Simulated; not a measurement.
# How long does CCSD(T) take for Mg3Te3?

Mg3Te3 has 6 atoms, and is taken here with a charge of +1 and with spin multiplicity 2. A run at the CCSD(T)/def2-SVP level (132 basis functions) finished in 4.1 min, on 4 threads of an Arm Neoverse V2, building on an earlier run. Every run below took under five minutes.

Neighbour distances: Te–Te 2.85 Å, Mg–Te 2.63 to 3.01 Å, Mg–Mg 3.22 to 3.51 Å. Single points, computed with an electronic-structure code. Settings: unrestricted; no search from other starts. Each one ran with 4 threads of an Arm Neoverse V2.

| Method | Basis | Energy (hartree) | Correlation energy (hartree) | Wall time | Notes |
| --- | --- | --- | --- | --- | --- |
| LDA | def2-TZVP (246 functions) | −1400.33194 | – | 4.3 s | core potential; started from an earlier run |
| BLYP-D4 | def2-TZVP (246 functions) | −1404.18209 | – | 11 s | core potential; started from an earlier run |
| r²SCAN-D4 | def2-TZVP (246 functions) | −1404.55158 | – | 19 s | core potential; started from an earlier run |
| HF | STO-3G (108 functions) | −20232.93248 | – | 3.1 s |  |
| BHLYP-D4 | def2-TZVP (246 functions) | −1404.15288 | – | 15 s | core potential; started from an earlier run |
| PBE0-D4 | def2-TZVP (246 functions) | −1404.04157 | – | 26 s | core potential; started from an earlier run |
| MP2 | def2-TZVP (246 functions) | −1401.79495 | −1.93366 | 19 s | 15 frozen orbitals; core potential; started from an earlier run |
| CCSD(T) | def2-SVP (132 functions) | −1400.09501 | −0.47913 | 4.1 min | 15 frozen orbitals; core potential; started from an earlier run |

No ratio to LDA/def2-TZVP is drawn for the higher levels, because of different settings or a start from an earlier run.

The CCSD(T)/def2-SVP run was launched with `dft run in.yaml --threads 4 --pin off --events-out ev --progress --plain --max-ram 4787MiB`.

Each time is the wall time of a single run on a shared host, where other jobs can slow it. The program was a development build of December 2026, and later builds may differ in speed. The results hold for the settings shown, and need not be converged.
